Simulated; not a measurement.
# Sr3Se3: results and run times by method

Sr3Se3 has 6 atoms, and is taken here with a charge of −1 and with spin multiplicity 2. A run at the RPA@PBE/def2-TZVPD level (270 basis functions) took 44 s, on 4 threads of an Arm Neoverse V1, building on an earlier run. Every run below took under five minutes.

Neighbour distances: Sr–Sr 3.88 to 4.59 Å, Sr–Se 2.83 to 3.10 Å. Single points, run with an electronic-structure code. Settings: unrestricted; no search from other starts. Hardware for each run: 4 threads of an Arm Neoverse V1.

| Method | Basis | Energy (hartree) | Correlation energy (hartree) | Wall time | Notes |
| --- | --- | --- | --- | --- | --- |
| LDA | def2-TZVPD (270 functions) | −7286.64740 | – | 9.5 s | core potential; started from an earlier run |
| PBE-D4 | def2-TZVPD (270 functions) | −7296.12428 | – | 19 s | core potential; started from an earlier run; also forces |
| r²SCAN-D4 | def2-TZVPD (270 functions) | −7297.21747 | – | 47 s | core potential; started from an earlier run |
| HF | STO-3G (120 functions) | −16418.17818 | – | 15 s |  |
| PBE0-D4 | def2-TZVPD (270 functions) | −7296.33704 | – | 32 s | core potential; started from an earlier run |
| r²SCAN0-D4 | def2-TZVPD (270 functions) | −7297.13750 | – | 61 s | core potential; started from an earlier run |
| r²SCANh-D4 | def2-TZVPD (270 functions) | −7297.18480 | – | 56 s | core potential; started from an earlier run |
| MP2 | def2-TZVPD (270 functions) | −7292.31917 | −1.31699 | 35 s | 27 frozen orbitals; core potential; started from an earlier run |
| RPA@PBE | def2-TZVPD (270 functions) | −7292.87563 | −1.96308 | 44 s | 27 frozen orbitals; core potential; started from an earlier run |

No ratio to PBE-D4/def2-TZVPD is drawn for the higher levels, since the runs differ in settings. The highest filled level lies above zero in at least one run, where the extra charge is then held only by the finite basis.

The RPA@PBE/def2-TZVPD run was launched with `dft run in.yaml --threads 4 --pin off --events-out ev --progress --plain --max-ram 4787MiB`.

Times are wall-clock times, each measured once on a shared host, where other jobs can slow it. The times of the program are those of a development build of December 2026. Results belong to these settings; their convergence is not shown here.
